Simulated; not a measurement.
# The cost of calculations on C4H6BClGe

C4H6BClGe (SMILES ClB1C=C[C]([GeH3])=C1) has 13 atoms, and is taken here as neutral and with spin multiplicity 1. A run at the CCSD(T)/def2-SVP level (150 basis functions) took 1.8 min, on 2 threads of an Intel Xeon at 2.5 GHz (Skylake/Cascade Lake). Every run below took under five minutes.

Neighbour distances include: Ge–C 1.95 Å, B–Cl 1.75 Å, C–C 1.36 to 1.52 Å, B–C 1.58 Å. Single points, run with an electronic-structure code. Each one ran with 2 threads of an Intel Xeon at 2.5 GHz (Skylake/Cascade Lake).

| Method | Basis | Energy (hartree) | Correlation energy (hartree) | Wall time | Notes |
| --- | --- | --- | --- | --- | --- |
| MP2 | def2-TZVPP (329 functions) | −2715.74697 | −1.16366 | 53 s | 19 frozen orbitals |
| CCSD(T) | def2-SVP (150 functions) | −2715.02268 | −1.05142 | 1.8 min | 19 frozen orbitals |

No ratio is drawn from the two times, since the runs differ in settings.

Another geometry was used too. Neighbour distances include: Ge–C 1.94 Å, B–Cl 1.68 Å, C–C 1.34 to 1.49 Å, B–C 1.58 Å. Single point, run with an electronic-structure code. Settings: def2-SVP (150 functions); no search from other starts. r²SCAN-D4 took 6.3 s on 2 threads of an Intel Xeon at 2.5 GHz (Skylake/Cascade Lake). Result: energy −2717.39062 hartree, HOMO–LUMO gap 2.20 eV.

The CCSD(T)/def2-SVP run was launched with `dft run input.yaml --threads 2 --pin off --max-ram 5220MiB --events-out events.jsonl --progress --plain --runs-dir runs`.

Times are wall-clock times, each measured once on a host shared with other jobs, which makes it rough. The program was a development build of December 2026, and later builds may differ in speed. Unless noted, its times include a search for a lower state from other starts. The results hold for the settings shown, and need not be converged.
